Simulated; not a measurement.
# C26H16F6: results and run times by method

C26H16F6 has 48 atoms, and is taken here with a charge of −1 and with spin multiplicity 2. A run at the PBE0-D4/def2-TZVP level (1088 basis functions) finished in 19 s, on one NVIDIA H100 GPU and 2 threads of an AMD EPYC 7R13 (Zen 3). Every run below took under a minute.

Neighbour distances: C–F 1.34 to 1.35 Å, C–C 1.39 to 1.50 Å, C–H 1.09 Å. Single points, computed with an electronic-structure code. Settings: def2-TZVP (1088 functions); unrestricted; no search from other starts; density fitting. Hardware for each run: one NVIDIA H100 GPU and 2 threads of an AMD EPYC 7R13 (Zen 3).

| Method | Energy (hartree) | Wall time | Notes |
| --- | --- | --- | --- |
| LDA | −1587.30315 | 8.0 s | started from an earlier run |
| PBE-D4 | −1598.41778 | 13 s | started from an earlier run |
| PBE0-D4 | −1598.47869 | 19 s |  |

No ratio to PBE-D4 is drawn for PBE0-D4, since the runs differ in settings. The highest filled level lies above zero in at least one run, where the extra charge is then held only by the finite basis.

The PBE0-D4 run was launched with `dft run in.yaml --threads 2 --pin off --events-out ev --progress --plain --max-ram 32768MiB --backend cuda --devices 0, --max-vram 18GiB`.

Times are wall-clock times, each measured once on a shared host, where other jobs can slow it. Other jobs may have used the GPU too. The times of the program are those of a development build of December 2026. The results hold for the settings shown, and need not be converged.
